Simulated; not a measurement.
# The cost of calculations on C5H5Na

C5H5Na has 11 atoms, and is taken here as neutral and with spin multiplicity 1. A run at the r²SCAN-D4/def2-SVP level (110 basis functions) took 7.5 s, on 2 threads of an AMD EPYC (Zen 3). Every run below took under ten seconds.

Neighbour distances: Na–C 2.50 to 2.95 Å, C–C 1.20 to 1.51 Å, Na–H 1.57 Å, C–H 1.05 to 1.09 Å. Single points, computed with an electronic-structure code. Each one ran with 2 threads of an AMD EPYC (Zen 3).

| Method | Basis | Energy (hartree) | Wall time | Notes |
| --- | --- | --- | --- | --- |
| r²SCAN-D4 | def2-SVP (110 functions) | −355.24749 | 7.5 s | no search from other starts |
| HF | STO-3G (39 functions) | −349.45131 | 0.94 s |  |

No ratio is drawn from the two times, since the runs differ in settings.

The r²SCAN-D4/def2-SVP run was launched with `dft run input.yaml --threads 2 --pin off --max-ram 4350MiB --events-out events.jsonl --progress --plain --runs-dir runs`.

Each time is the wall time of a single run on a host shared with other jobs, which makes it rough. The program was a development build of December 2026, and later builds may differ in speed. Unless noted, its times include a search for a lower state from other starts. Results belong to these settings; their convergence is not shown here.
